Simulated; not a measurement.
# C6H5N at 3 levels of theory: results, times and hardware

C6H5N (SMILES C#CC(C#N)C=C) has 12 atoms, and is taken here as neutral and with spin multiplicity 1. A run at the CCSD(T)/def2-SVP level (123 basis functions) took 23 s, on 2 threads of an Arm Neoverse V1. Every run below took under a minute.

Neighbour distances: C–N 1.17 Å, C–C 1.22 to 1.53 Å, C–H 1.08 to 1.12 Å. Single points, run with an electronic-structure code. Each run used 2 threads of an Arm Neoverse V1.
- MP2 (def2-TZVPP, 287 functions; 7 frozen orbitals): 12 s; energy −285.68416 hartree, correlation energy −1.12434 hartree
- CCSD(T) (def2-SVP, 123 functions; 7 frozen orbitals): 23 s; energy −285.25525 hartree, correlation energy −1.01529 hartree

No ratio is drawn from the two times, since the runs differ in settings.

Another geometry was used too. Neighbour distances: C–N 1.14 Å, C–C 1.20 to 1.51 Å, C–H 1.05 to 1.10 Å. Single point, run with an electronic-structure code. Settings: def2-SVP (123 functions); no search from other starts. r²SCAN-D4 took 2.6 s on 2 threads of an Arm Neoverse V1. Result: energy −285.87858 hartree, HOMO–LUMO gap 6.05 eV.

The CCSD(T)/def2-SVP run was launched with `dft run input.yaml --threads 2 --pin off --max-ram 5220MiB --events-out events.jsonl --progress --plain --runs-dir runs`.

Each time is the wall time of a single run on a host shared with other jobs, which makes it rough. The times of the program are those of a development build of December 2026. Unless noted, its times include a search for a lower state from other starts. Results belong to these settings; their convergence is not shown here.
